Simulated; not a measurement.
# How long does CCSD(T) take for C3H3K?

C3H3K (SMILES CC#[C][K]) has 7 atoms, and is taken here as neutral and with spin multiplicity 1. A run at the CCSD(T)/def2-TZVP level (144 basis functions) took 47 s, on 1 thread of an Arm Neoverse V1. Every run below took under a minute.

Neighbour distances: K–C 2.58 Å, C–C 1.24 to 1.46 Å, C–H 1.11 Å. Single points, computed with an electronic-structure code. Each run used 1 thread of an Arm Neoverse V1.

| Method | Basis | Energy (hartree) | Correlation energy (hartree) | HOMO–LUMO gap (eV) | Dipole (D) | Wall time | Notes |
| --- | --- | --- | --- | --- | --- | --- | --- |
| PBE0 | def2-TZVPD (174 functions) | −715.69944 | – | 3.79 | 8.90 | 9.6 s | also forces |
| CCSD(T) | def2-TZVP (144 functions) | −715.17117 | −0.69383 | – | – | 47 s | 8 frozen orbitals |

No cost ratio is given, since the runs differ in settings.

Another geometry was used too. Neighbour distances: K–C 2.48 Å, C–C 1.21 to 1.47 Å, C–H 1.09 Å. Single point, run with an electronic-structure code. Settings: def2-SVP (81 functions); no search from other starts. r²SCAN-D4 took 2.5 s on 1 thread of an Arm Neoverse V1. Result: energy −715.69648 hartree.

The CCSD(T)/def2-TZVP run was launched with `dft run input.yaml --threads 1 --pin off --max-ram 2610MiB --events-out events.jsonl --progress --plain --runs-dir runs`.

Times are wall-clock times, each measured once on a host shared with other jobs, which makes it rough. The program was a development build of December 2026, and later builds may differ in speed. Unless noted, its times include a search for a lower state from other starts. The results hold for the settings shown, and need not be converged.
